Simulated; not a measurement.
Timings for GaAlSbNH4: HF and r²SCAN

GaAlSbNH4 has 8 atoms, and is taken here as neutral and with spin multiplicity 1. A run at the r²SCAN-D4/def2-SVP level (110 basis functions) finished in 3.9 s, on 2 threads of an Arm Neoverse V2.

Neighbour distances include: Ga–Sb 3.19 Å, Al–Sb 2.77 Å, Ga–N 1.93 Å, Al–N 1.80 Å. Single points, computed with an electronic-structure code. Each one ran with 2 threads of an Arm Neoverse V2.

Method     Basis                     Energy (hartree)  HOMO–LUMO gap (eV)  Wall time  Notes
r²SCAN-D4  def2-SVP (110 functions)  −2464.31254       0.05                3.9 s      no search from other starts; core potential
HF         STO-3G (63 functions)     −8447.24000       –                   4.2 s

No ratio is drawn from the two times, since the runs differ in settings.

The r²SCAN-D4/def2-SVP run was launched with:
    dft run input.yaml --threads 2 --pin off --max-ram 4350MiB --events-out events.jsonl --progress --plain --runs-dir runs

Each time is the wall time of a single run on a shared host, where other jobs can slow it. The program was a development build of December 2026, and later builds may differ in speed. Unless noted, its times include a search for a lower state from other starts. Results belong to these settings; their convergence is not shown here.
